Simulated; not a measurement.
# How long does PBE0 take for C3H6AuN?

C3H6AuN has 11 atoms, and is taken here with a charge of +1 and with spin multiplicity 2. A run at the PBE0-D4/def2-TZVP level (200 basis functions) took 6.0 s, on 4 threads of an Arm Neoverse V1, building on an earlier run. Every run below took under ten seconds.

Neighbour distances include: Au–N 2.06 Å, Au–C 2.02 Å, C–N 1.16 Å, C–C 1.45 Å. Single points, computed with an electronic-structure code. Settings: def2-TZVP (200 functions); unrestricted; no search from other starts; core potential; started from an earlier run. Each run used 4 threads of an Arm Neoverse V1.

| Method | Energy (hartree) | Wall time |
| --- | --- | --- |
| PBE-D4 | −308.01054 | 3.4 s |
| r²SCAN-D4 | −308.14448 | 9.0 s |
| PBE0-D4 | −307.97633 | 6.0 s |

No ratio to PBE-D4 is drawn for r²SCAN-D4 or PBE0-D4, because of a start from an earlier run.

The PBE0-D4 run was launched with `dft run in.yaml --threads 4 --pin off --events-out ev --progress --plain --max-ram 3916MiB`.

Each time is the wall time of a single run on a shared host, where other jobs can slow it. The times of the program are those of a development build of December 2026. Results belong to these settings; their convergence is not shown here.
